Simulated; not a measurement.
# How long does HSE06 take for SrGa15O23?

The system is a supercell of composition SrGa15O23. A run at the HSE06 level (39 atoms, 1×1×1 shifted k mesh) needed 68 s, on 8 threads of an AMD EPYC 9R45 (Zen 5), building on an earlier run.

Cell: 39 atoms, edges of 5.399, 10.798 and 10.798 Å, angles of 55.9°, 10.32 Å³ per atom. Single points with forces, computed with an electronic-structure code. Settings: a 1×1×1 shifted k mesh; spin-polarised; total moment held. Each one ran with 8 threads of an AMD EPYC 9R45 (Zen 5).

| Method | Basis | Gap (eV) | Largest force (eV/Å) | Net moment (μB) | Wall time | Notes |
| --- | --- | --- | --- | --- | --- | --- |
| PBE | PAW (an earlier set), 550 eV | 0.44 | 0.015 | 1.00 | 4.8 s |  |
| r²SCAN | PAW (an earlier set), 500 eV | 0.75 | 0.348 | 1.00 | 7.4 s |  |
| HSE06 | PAW (an earlier set), 420 eV | 1.30 | 0.347 | 1.00 | 68 s | started from an earlier run; also populations, field gradients and analysis of states |

No ratio to PBE is drawn for r²SCAN or HSE06, since the runs differ in settings. At one k point in this cell, the results of HSE06 may be off.

The HSE06 run was launched with `dft run input.yaml --threads 8 --pin off --max-ram 18841MiB --backend cpu --events-out ev --progress --plain --runs-dir out`.

Each time is the wall time of a single run on a shared host, where other jobs can slow it. The program was a development build of December 2026, and later builds may differ in speed. With spin, its times can include a search for a lower state. Gaps lie between the cell's highest filled and lowest empty level on the k mesh. The 1×1×1 mesh is coarse, and a denser one would cost more. The results hold for the settings shown, and need not be converged.
